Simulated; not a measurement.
# How long does r²SCAN take for Pd3Pb?

The system is a crystal of composition Pd3Pb. A relaxation of cell and atoms at the r²SCAN level (4 atoms, 12×12×12 k mesh) finished in 2.4 min, on 1 thread of an Arm Neoverse V2. Every run below took under five minutes.

Starting cell: 4 atoms, space group Pm-3m, edges of 4.117 Å, angles of 90°, 17.44 Å³ per atom. Relaxations of cell and atoms, computed with an electronic-structure code. Settings: a 12×12×12 k mesh; no spin polarisation.
- PBE (plane waves to 420 eV with PAW): 1.7 min on 1 thread of an Arm Neoverse N1; relaxed volume 17.37 Å³/atom, no gap
- r²SCAN (plane waves to 500 eV with PAW): 2.4 min on 1 thread of an Arm Neoverse V2; relaxed volume 16.87 Å³/atom, no gap

No ratio is drawn from the two times, since the runs differ in hardware and settings.

The r²SCAN run was launched with `dft run input.yaml --threads 1 --pin off --max-ram 2560MiB --backend cpu --events-out ev --progress --plain --runs-dir out`.

Each time is the wall time of a single run on a shared host, where other jobs can slow it. The program was a development build of December 2026, and later builds may differ in speed. The results hold for the settings shown, and need not be converged.
